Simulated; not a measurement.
# Be3Zn13O16 at 2 levels of theory: results, times and hardware

The system is a periodic cell of composition Be3Zn13O16. A run at the HSE06 level (96 atoms, 1×1×1 k mesh) needed 36 s, on one NVIDIA GB300 GPU and 8 threads of an Arm Neoverse V2. Every run below took under a minute.

Cell: 96 atoms, space group P1, edges of 9.383, 10.828 and 10.091 Å, angles of 90°, 10.68 Å³ per atom. Single points with forces, populations and analysis of states, computed with an electronic-structure code. Settings: a 1×1×1 k mesh; no spin polarisation. Each run used one NVIDIA GB300 GPU and 8 threads of an Arm Neoverse V2.
- r²SCAN (plane waves to 500 eV with PAW): 4.7 s; gap 1.82 eV, largest force 0.145 eV/Å
- HSE06 (plane waves to 420 eV with PAW): 36 s; gap 3.14 eV, largest force 0.205 eV/Å

No cost ratio is given, since the runs differ in settings.

Times are wall-clock times, each measured once on a host shared with other jobs, which makes it rough. Other jobs may have used the GPU too. The program was a development build of December 2026, and later builds may differ in speed. Gaps are read on the k mesh, which can miss the band edges. Results belong to these settings; their convergence is not shown here.
